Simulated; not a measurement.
# BSiH4SO2F at 7 levels of theory: results, times and hardware

BSiH4SO2F (SMILES FBS.O[Si]O) has 10 atoms, and is taken here as neutral and with spin multiplicity 1. A run at the MP2/def2-SVP level (112 basis functions) needed 5.4 s, on 1 thread of an Intel Xeon at 2.5 GHz (Skylake/Cascade Lake). Every run below took under a minute.

Neighbour distances include: Si–O 1.61 to 1.68 Å, B–S 1.77 Å, B–F 1.32 Å, S–H 1.34 Å. No bond of normal length joins SiH2O2 and BH2SF, which come within 1.82 Å. Single points, computed with an electronic-structure code. Settings: def2-SVP (112 functions). Each one ran with 1 thread of an Intel Xeon at 2.5 GHz (Skylake/Cascade Lake).

| Method | Energy (hartree) | Correlation energy (hartree) | Wall time | Notes |
| --- | --- | --- | --- | --- |
| BLYP-D4 | −964.89692 | – | 6.6 s |  |
| B97M-V | −964.67438 | – | 22 s |  |
| r²SCAN-D4 | −964.74682 | – | 9.9 s |  |
| B3LYP | −964.97429 | – | 7.5 s |  |
| HSE06-D4 | −964.36137 | – | 7.2 s |  |
| r²SCAN0-D3(BJ) | −964.70209 | – | 10 s |  |
| MP2 | −963.20391 | −0.86133 | 5.4 s | 14 frozen orbitals |

At the same numerical settings on the same kind of machine, r²SCAN-D4 took about 1.5 times as long as BLYP-D4, HSE06-D4 about 1.1 times and MP2 about 0.82 times. A ratio under one can come from fewer iterations or a quieter host.

The MP2 run was launched with `dft run in.yaml --threads 1 --pin off --max-ram 2610MiB --events-out events.jsonl --progress --plain --runs-dir runs`.

Times are wall-clock times, each measured once on a host shared with other jobs, which makes it rough. The program was a development build of December 2026, and later builds may differ in speed. Unless noted, its times include a search for a lower state from other starts. Results belong to these settings; their convergence is not shown here.
